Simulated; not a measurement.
# SiH3O2F at 12 levels of theory: results, times and hardware

SiH3O2F has 7 atoms, and is taken here as neutral and with spin multiplicity 1. A run at the CCSD(T)/def2-TZVPP level (177 basis functions) took 26 s, on 2 threads of an Intel Xeon 6975P-C (Granite Rapids).

Neighbour distances: Si–F 1.65 Å, Si–O 1.67 Å, O–H 0.96 to 0.97 Å. No bond of normal length joins SiHOF and H2O, which come within 2.26 Å. Single points, run with an electronic-structure code. Each run used 2 threads of an Intel Xeon 6975P-C (Granite Rapids).

| Method | Basis | Energy (hartree) | Correlation energy (hartree) | HOMO–LUMO gap (eV) | Wall time | Notes |
| --- | --- | --- | --- | --- | --- | --- |
| LDA | def2-TZVPP (177 functions) | −538.93416 | – | – | 0.90 s |  |
| PBE-D4 | def2-TZVPP (177 functions) | −541.40954 | – | – | 1.4 s |  |
| B97M-V | def2-TZVPP (177 functions) | −541.64717 | – | – | 3.6 s |  |
| r²SCAN-D4 | def2-TZVPP (177 functions) | −541.66416 | – | – | 2.4 s |  |
| HF | STO-3G (27 functions) | −533.05381 | – | – | 0.15 s |  |
| B3LYP-D4 | def2-TZVPP (177 functions) | −541.83834 | – | – | 1.7 s |  |
| PBE0-D4 | def2-TZVPP (177 functions) | −541.43035 | – | 6.48 | 1.8 s |  |
| ωB97M-V | def2-TZVPP (177 functions) | −541.72514 | – | – | 3.8 s |  |
| B2PLYP | def2-TZVPP (177 functions) | −541.54267 | – | – | 3.3 s | 8 frozen orbitals |
| MP2 | def2-QZVPP (331 functions) | −541.01353 | −0.93187 | – | 11 s | 8 frozen orbitals |
| RPA@PBE | def2-TZVPP (177 functions) | −541.32699 | −1.31909 | – | 3.1 s | 8 frozen orbitals |
| CCSD(T) | def2-TZVPP (177 functions) | −540.96156 | −0.90134 | – | 26 s | 8 frozen orbitals |

On like hardware and at like settings, B2PLYP/def2-TZVPP took about 2.3 times as long as PBE-D4/def2-TZVPP, RPA@PBE/def2-TZVPP about 2.1 times and CCSD(T)/def2-TZVPP about 18 times. No ratio to PBE-D4/def2-TZVPP is drawn for MP2/def2-QZVPP, since the runs differ in settings.

The CCSD(T)/def2-TZVPP run was launched with `dft run in.yaml --threads 2 --pin off --events-out ev --progress --plain --max-ram 4352MiB`.

Times are wall-clock times, each measured once on a host shared with other jobs, which makes it rough. The program was a development build of December 2026, and later builds may differ in speed. Unless noted, its times include a search for a lower state from other starts. The results hold for the settings shown, and need not be converged.
